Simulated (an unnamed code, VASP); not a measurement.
# NaAu5 at 2 levels of theory: results, times and hardware

The system is a crystal of composition NaAu5. A relaxation of cell and atoms at the r²SCAN level (6 atoms, 7×7×8 k mesh) needed 85 min in VASP, with 1 MPI rank on an Intel Xeon.

Starting cell: 6 atoms, space group P6/mmm, edges of 5.487, 5.487 and 4.380 Å, angles of 90°, 90° and 60°, 19.04 Å³ per atom. Relaxation of cell and atoms, run with VASP 6.6.1. Settings: plane waves to 550 eV with PAW (Au, Na_pv); a 7×7×8 k mesh; no spin polarisation. r²SCAN took 85 min with 1 MPI rank on an Intel Xeon. Result: relaxed volume 20.50 Å³/atom, no gap.

The time of r²SCAN includes a first relaxation with PBE, which took 16 min.

Starting cell: 6 atoms, space group P6/mmm, edges of 5.672, 5.672 and 4.441 Å, angles of 90°, 90° and 120°, 20.62 Å³ per atom. Relaxation of cell and atoms, run with the unnamed code. Settings: plane waves to 420 eV with PAW; a 6×6×4 k mesh; no spin polarisation. PBE result: relaxed volume 21.06 Å³/atom, no gap.

Each step of the r²SCAN run was launched with `mpirun -np 1 vasp_std > vasp.out`.

Each time is the wall time of a single run on a host shared with other jobs, which makes it rough. The results hold for the settings shown, and need not be converged.
